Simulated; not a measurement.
# The cost of calculations on RbPrS2

The system is a crystal of composition RbPrS2. A run at the r²SCAN level (4 atoms, 4×4×4 k mesh) finished in 2.5 s, on 4 threads of an AMD EPYC 9R45 (Zen 5).

Cell: 4 atoms, space group R-3m, edges of 8.010 Å, angles of 30.6°, 29.44 Å³ per atom. Single points with forces, stress, DOS, populations and fields on a grid, computed with an electronic-structure code. Settings: a 4×4×4 k mesh; no spin polarisation. Each one ran with 4 threads of an AMD EPYC 9R45 (Zen 5).
- PBE (plane waves to 420 eV with PAW): 0.70 s; no gap, pressure −0.4 GPa, largest force 0.106 eV/Å
- r²SCAN (plane waves to 500 eV with PAW): 2.5 s; gap 0.09 eV, pressure −0.4 GPa, largest force 0.041 eV/Å

No cost ratio is given, since the runs differ in settings.

The r²SCAN run was launched with `dft run input.yaml --threads 4 --pin off --max-ram 6144MiB --backend cpu --events-out ev --progress --plain --runs-dir out`.

Times are wall-clock times, each measured once on a host shared with other jobs, which makes it rough. The program was a development build of December 2026, and later builds may differ in speed. Gaps are read on the k mesh, which can miss the band edges. The results hold for the settings shown, and need not be converged.
